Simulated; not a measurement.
Timings for C4H4FNO2: r²SCAN, CCSD(T) and more

C4H4FNO2 (SMILES N#CCC(F)OC=O) has 12 atoms, and is taken here as neutral and with spin multiplicity 1. A run at the CCSD(T)/def2-SVP level (132 basis functions) needed 21 s, on 4 threads of an Arm Neoverse V2.

Neighbour distances include: C–F 1.36 Å, C–O 1.19 to 1.41 Å, C–N 1.16 Å, C–C 1.46 to 1.52 Å. Single points, run with an electronic-structure code. Each run used 4 threads of an Arm Neoverse V2.

Method   Basis                       Energy (hartree)  Correlation energy (hartree)  Wall time  Notes
MP2      def2-TZVPP (304 functions)  −459.12809        −1.52815                      5.4 s      8 frozen orbitals
CCSD(T)  def2-SVP (132 functions)    −458.34969        −1.29568                      21 s       8 frozen orbitals

No ratio is drawn from the two times, since the runs differ in settings.

Another geometry was used too. Neighbour distances include: C–F 1.37 Å, C–O 1.19 to 1.41 Å, C–N 1.14 Å, C–C 1.44 to 1.53 Å. Single point, run with an electronic-structure code. Settings: def2-SVP (132 functions); no search from other starts. r²SCAN-D4 took 1.4 s on 4 threads of an Arm Neoverse V2. Result: energy −459.27232 hartree.

The CCSD(T)/def2-SVP run was launched with:
    dft run input.yaml --threads 4 --pin off --max-ram 7830MiB --events-out events.jsonl --progress --plain --runs-dir runs

Times are wall-clock times, each measured once on a shared host, where other jobs can slow it. The program was a development build of December 2026, and later builds may differ in speed. Unless noted, its times include a search for a lower state from other starts. The results hold for the settings shown, and need not be converged.
